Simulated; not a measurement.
The cost of calculations on RuCu6

The system is a crystal of composition RuCu6. A run at the r²SCAN level (14 atoms, 12×12×1 k mesh) finished in 43 s, on 1 thread of an Intel Xeon 6975P-C (Granite Rapids). Every run below took under a minute.

Cell: 14 atoms, space group P-3m1, edges of 2.622, 2.622 and 29.166 Å, angles of 90°, 90° and 120°, 12.40 Å³ per atom. Single points with forces and stress, run with an electronic-structure code. Settings: a 12×12×1 k mesh; no spin polarisation. Each one ran with 1 thread of an Intel Xeon 6975P-C (Granite Rapids).

Method  Basis        Gap (eV)  Pressure (GPa)  Largest force (eV/Å)  Wall time
PBE     PAW, 420 eV  none      0.0             0.017                 21 s
r²SCAN  PAW, 500 eV  none      −6.2            0.119                 43 s

No cost ratio is given, since the runs differ in settings.

The r²SCAN run was launched with:
    dft run input.yaml --threads 1 --pin off --max-ram 2560MiB --backend cpu --events-out ev --progress --plain --runs-dir out

Each time is the wall time of a single run on a shared host, where other jobs can slow it. The program was a development build of December 2026, and later builds may differ in speed. The results hold for the settings shown, and need not be converged.
